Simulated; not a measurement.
# How long does HSE06 take for B18SbN17?

The system is a supercell of composition B18SbN17 with a charge of −1 per cell. A run at the HSE06 level (36 atoms, 1×1×1 shifted k mesh) took 17 s, on 8 threads of an Intel Xeon 6975P-C (Granite Rapids), building on an earlier run. Every run below took under a minute.

Cell: 36 atoms, edges of 7.465, 7.465 and 6.495 Å, angles of 90°, 90° and 120°, 8.71 Å³ per atom. Single points with forces, computed with an electronic-structure code. Settings: a 1×1×1 shifted k mesh; spin-polarised; total moment held.

| Method | Basis | Gap (eV) | Largest force (eV/Å) | Net moment (μB) | Wall time | Hardware | Notes |
| --- | --- | --- | --- | --- | --- | --- | --- |
| PBE | PAW (an earlier set), 550 eV | 0.31 | 0.008 | 1.00 | 9.8 s | 1 × NVIDIA H100 + 2 threads, AMD EPYC 7R13 (Zen 3) |  |
| r²SCAN | PAW (an earlier set), 500 eV | 0.50 | 0.416 | 1.00 | 11 s | 1 × NVIDIA H100 + 2 threads, AMD EPYC 7R13 (Zen 3) |  |
| HSE06 | PAW (an earlier set), 420 eV | 0.93 | 0.445 | 1.00 | 17 s | 8 threads, Intel Xeon 6975P-C (Granite Rapids) | started from an earlier run; also populations, field gradients and analysis of states |
| HSE06 | PAW (an earlier set), 420 eV | 0.93 | 0.445 | 1.00 | 33 s | 1 × NVIDIA H100 + 2 threads, AMD EPYC 7R13 (Zen 3) | started from an earlier run; also populations, field gradients and analysis of states |

No ratio to PBE is drawn for r²SCAN, HSE06 (CPU) or HSE06 (GPU), since the runs differ in hardware or settings. At one k point in this cell, the results of HSE06 (CPU) and HSE06 (GPU) may be off.

The HSE06 (CPU) run was launched with `dft run input.yaml --threads 8 --pin off --max-ram 18841MiB --backend cpu --events-out ev --progress --plain --runs-dir out`.

Each time is the wall time of a single run on a host shared with other jobs, which makes it rough. Other jobs may have used the GPU too. The times of the program are those of a development build of December 2026. With spin, its times can include a search for a lower state. Gaps lie between the cell's highest filled and lowest empty level on the k mesh. The 1×1×1 mesh is coarse, and a denser one would cost more. Results belong to these settings; their convergence is not shown here.
